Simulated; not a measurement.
# The cost of calculations on C2H3BS

C2H3BS has 7 atoms, and is taken here with a charge of +1 and with spin multiplicity 2. A run at the CCSD(T)/def2-TZVPP level (177 basis functions) finished in 1.8 min, on 2 threads of an Intel Xeon Platinum 8259CL (Cascade Lake). Every run below took under five minutes.

Neighbour distances include: C–S 1.63 Å, B–S 2.01 Å, C–C 1.24 Å, B–C 1.77 to 1.84 Å. Single points, computed with an electronic-structure code. Settings: unrestricted. Each one ran with 2 threads of an Intel Xeon Platinum 8259CL (Cascade Lake).

| Method | Basis | Energy (hartree) | Correlation energy (hartree) | Wall time | Notes |
| --- | --- | --- | --- | --- | --- |
| PBE-D4 | def2-TZVPP (177 functions) | −500.37067 | – | 5.5 s |  |
| r²SCAN-D4 | def2-TZVPP (177 functions) | −500.58909 | – | 8.0 s |  |
| B3LYP-D4 | def2-TZVPP (177 functions) | −500.70525 | – | 6.0 s |  |
| PBE0-D4 | def2-TZVPP (177 functions) | −500.40873 | – | 6.5 s |  |
| ωB97M-V | def2-TZVPP (177 functions) | −500.60685 | – | 17 s |  |
| B2PLYP | def2-TZVPP (177 functions) | −500.45302 | – | 8.0 s | 8 frozen orbitals |
| MP2 | def2-QZVPP (331 functions) | −499.93789 | −0.57871 | 26 s | 8 frozen orbitals |
| CCSD(T) | def2-TZVPP (177 functions) | −499.95836 | −0.61483 | 1.8 min | 8 frozen orbitals |

No ratio to PBE-D4/def2-TZVPP is drawn for the higher levels, because of different settings or searches for a lower state. ⟨S²⟩ of the unrestricted determinant reaches 0.92, against 0.75 for a pure spin state.

The CCSD(T)/def2-TZVPP run was launched with `dft run in.yaml --threads 2 --pin off --events-out ev --progress --plain --max-ram 4352MiB`.

Times are wall-clock times, each measured once on a shared host, where other jobs can slow it. The program was a development build of December 2026, and later builds may differ in speed. Unless noted, its times include a search for a lower state from other starts. The results hold for the settings shown, and need not be converged.
